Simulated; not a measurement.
# What HF and r²SCAN cost for C4H4F2S

C4H4F2S (SMILES FC=C1SCC1F) has 11 atoms, and is taken here as neutral and with spin multiplicity 1. A run at the r²SCAN-D4/def2-SVP level (122 basis functions) finished in 2.8 s, on 2 threads of an Arm Neoverse V1. Every run below took under ten seconds.

Neighbour distances: C–S 1.76 to 1.84 Å, C–F 1.34 to 1.37 Å, C–C 1.32 to 1.53 Å, C–H 1.08 to 1.10 Å. Single points, computed with an electronic-structure code. Hardware for each run: 2 threads of an Arm Neoverse V1.
- r²SCAN-D4 (def2-SVP, 122 functions; no search from other starts): 2.8 s; energy −752.05438 hartree
- HF (STO-3G, 43 functions): 0.24 s; energy −741.15306 hartree

No ratio is drawn from the two times, since the runs differ in settings.

The r²SCAN-D4/def2-SVP run was launched with `dft run input.yaml --threads 2 --pin off --max-ram 4350MiB --events-out events.jsonl --progress --plain --runs-dir runs`.

Times are wall-clock times, each measured once on a shared host, where other jobs can slow it. The program was a development build of December 2026, and later builds may differ in speed. Unless noted, its times include a search for a lower state from other starts. The results hold for the settings shown, and need not be converged.
